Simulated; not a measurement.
# Timings for CH2B2OSi: PBE, CCSD(T) and more

CH2B2OSi has 7 atoms, and is taken here as neutral and with spin multiplicity 1. A run at the CCSD(T)/def2-TZVPP level (194 basis functions) finished in 43 s, on 2 threads of an AMD EPYC 7R32. Every run below took under a minute.

Neighbour distances include: Si–C 1.79 Å, B–Si 1.99 Å, C–O 1.48 Å, B–O 1.61 Å. Single points, computed with an electronic-structure code. Settings: def2-TZVPP (194 functions). Each one ran with 2 threads of an AMD EPYC 7R32.

| Method | Energy (hartree) | Correlation energy (hartree) | HOMO–LUMO gap (eV) | Wall time | Notes |
| --- | --- | --- | --- | --- | --- |
| PBE-D4 | −453.27700 | – | – | 1.9 s |  |
| r²SCAN-D4 | −453.49933 | – | – | 3.8 s |  |
| B3LYP-D4 | −453.64945 | – | – | 2.6 s |  |
| PBE0-D4 | −453.30466 | – | 3.88 | 2.6 s |  |
| ωB97M-V | −453.54829 | – | – | 8.0 s |  |
| CCSD(T) | −452.81630 | −0.75648 | – | 43 s | 9 frozen orbitals |

At the same numerical settings on the same kind of machine, r²SCAN-D4 took about 2.1 times as long as PBE-D4, ωB97M-V about 4.3 times and CCSD(T) about 23 times.

The CCSD(T) run was launched with `dft run in.yaml --threads 2 --pin off --events-out ev --progress --plain --max-ram 4352MiB`.

Times are wall-clock times, each measured once on a host shared with other jobs, which makes it rough. The program was a development build of December 2026, and later builds may differ in speed. Unless noted, its times include a search for a lower state from other starts. Results belong to these settings; their convergence is not shown here.
